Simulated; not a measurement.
# What HF and r²SCAN cost for C2H5BGa

C2H5BGa has 9 atoms, and is taken here as neutral and with spin multiplicity 2. A run at the r²SCAN-D4/def2-SVP level (99 basis functions) took 3.3 s, on 2 threads of an Arm Neoverse V2. Every run below took under ten seconds.

Neighbour distances: C–C 1.28 Å, B–C 1.63 Å, C–H 1.07 to 1.13 Å, B–H 1.18 to 1.26 Å. No bond of normal length joins C2H5B and Ga, which come within 2.33 Å. Single points, run with an electronic-structure code. Settings: unrestricted. Each one ran with 2 threads of an Arm Neoverse V2.
- r²SCAN-D4 (def2-SVP, 99 functions; no search from other starts): 3.3 s; energy −2028.38300 hartree
- HF (STO-3G, 38 functions): 2.4 s; energy −2002.83799 hartree

No cost ratio is given, since the runs differ in settings. ⟨S²⟩ of the unrestricted determinant reaches 2.07, against 0.75 for a pure spin state.

The r²SCAN-D4/def2-SVP run was launched with `dft run input.yaml --threads 2 --pin off --max-ram 4350MiB --events-out events.jsonl --progress --plain --runs-dir runs`.

Times are wall-clock times, each measured once on a host shared with other jobs, which makes it rough. The program was a development build of December 2026, and later builds may differ in speed. Unless noted, its times include a search for a lower state from other starts. The results hold for the settings shown, and need not be converged.
